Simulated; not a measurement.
# GaGeNH at 2 levels of theory: results, times and hardware

GaGeNH has 4 atoms, and is taken here with a charge of −1 and with spin multiplicity 1. A run at the r²SCAN-D4/def2-SVPD level (104 basis functions) finished in 1.8 s, on 2 threads of an Arm Neoverse V1. Every run below took under ten seconds.

Neighbour distances: Ge–N 1.66 Å, Ga–N 1.96 Å. No bond of normal length joins GaGeN and H, which come within 2.44 Å. Single points, run with an electronic-structure code. Each run used 2 threads of an Arm Neoverse V1.
- r²SCAN-D4 (def2-SVPD, 104 functions; no search from other starts): 1.8 s; energy −4056.60743 hartree
- HF (STO-3G, 42 functions): 0.95 s; energy −4006.64295 hartree

No ratio is drawn from the two times, since the runs differ in settings.

The r²SCAN-D4/def2-SVPD run was launched with `dft run input.yaml --threads 2 --pin off --max-ram 4350MiB --events-out events.jsonl --progress --plain --runs-dir runs`.

Times are wall-clock times, each measured once on a shared host, where other jobs can slow it. The program was a development build of December 2026, and later builds may differ in speed. Unless noted, its times include a search for a lower state from other starts. The results hold for the settings shown, and need not be converged.
